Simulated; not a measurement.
# Timings for C9H20: LDA, CCSD(T) and more

C9H20 (SMILES CC(C)C(C)(C)C(C)C) has 29 atoms, and is taken here as neutral and with spin multiplicity 1. A run at the CCSD(T)/def2-TZVPP level (559 basis functions) needed 2.5 min, on one NVIDIA H100 GPU and 4 threads of an AMD EPYC 7R13 (Zen 3). Every run below took under five minutes.

Neighbour distances: C–C 1.52 to 1.56 Å, C–H 1.09 to 1.10 Å. Single points, computed with an electronic-structure code. Each one ran with one NVIDIA H100 GPU and 4 threads of an AMD EPYC 7R13 (Zen 3).

| Method | Basis | Energy (hartree) | Correlation energy (hartree) | HOMO–LUMO gap (eV) | Dipole (D) | Wall time | Notes |
| --- | --- | --- | --- | --- | --- | --- | --- |
| LDA | def2-TZVPP (559 functions) | −351.75378 | – | 7.05 | – | 5.5 s |  |
| BLYP-D4 | def2-TZVPP (559 functions) | −354.95730 | – | 7.10 | – | 6.5 s |  |
| B97M-V | def2-TZVPP (559 functions) | −355.16073 | – | 7.65 | – | 9.5 s |  |
| r²SCAN-D4 | def2-TZVPP (559 functions) | −354.92005 | – | 8.06 | 0.10 | 8.5 s | also forces |
| HSE06-D4 | def2-TZVPP (559 functions) | −354.69239 | – | 8.48 | – | 13 s |  |
| PBE0 | def2-TZVPP (559 functions) | −354.69273 | – | – | – | 5.5 s |  |
| r²SCANh-D4 | def2-TZVPP (559 functions) | −354.91099 | – | 8.77 | – | 9.5 s |  |
| PBE-QIDH | def2-TZVPP (559 functions) | −354.65910 | – | – | – | 9.5 s | 9 frozen orbitals |
| MP2 | def2-QZVPP (1113 functions) | −354.30713 | −1.71109 | – | – | 23 s | 9 frozen orbitals |
| RPA@PBE | def2-TZVPP (559 functions) | −355.20650 | −2.71170 | – | – | 10 s | 9 frozen orbitals |
| CCSD(T) | def2-TZVPP (559 functions) | −354.35803 | −1.77850 | – | – | 2.5 min | 9 frozen orbitals |

No ratio to LDA/def2-TZVPP is drawn for the higher levels, because of different settings or a GPU on a shared host.

The CCSD(T)/def2-TZVPP run was launched with `dft run in.yaml --threads 4 --pin off --events-out ev --progress --plain --max-ram 66560MiB --backend cuda --devices 0, --max-vram 37GiB`.

Times are wall-clock times, each measured once on a shared host, where other jobs can slow it. Other jobs may have used the GPU too. The program was a development build of December 2026, and later builds may differ in speed. Unless noted, its times include a search for a lower state from other starts. The results hold for the settings shown, and need not be converged.
